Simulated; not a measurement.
Hg6Se6 at 2 levels of theory: results, times and hardware

Hg6Se6 has 12 atoms, and is taken here as neutral and with spin multiplicity 1. A run at the r²SCAN-D4/def2-SVP level (384 basis functions) finished in 19 s, on 4 threads of an Intel Xeon 6975P-C (Granite Rapids), building on an earlier run. Every run below took under a minute.

Neighbour distances: Hg–Hg 3.21 to 3.30 Å, Hg–Se 2.48 to 2.55 Å, Se–Se 2.34 to 2.35 Å. Single points, computed with an electronic-structure code. Settings: def2-SVP (384 functions); no search from other starts; core potential; started from an earlier run. Each run used 4 threads of an Intel Xeon 6975P-C (Granite Rapids).

Method     Energy (hartree)  HOMO–LUMO gap (eV)  Wall time
PBE-D4     −15326.92671      2.26                11 s
r²SCAN-D4  −15329.21934      2.55                19 s

No cost ratio is given, because of a start from an earlier run.

The r²SCAN-D4 run was launched with:
    dft run in.yaml --threads 4 --pin off --events-out ev --progress --plain --max-ram 6963MiB

Times are wall-clock times, each measured once on a host shared with other jobs, which makes it rough. The program was a development build of December 2026, and later builds may differ in speed. The results hold for the settings shown, and need not be converged.
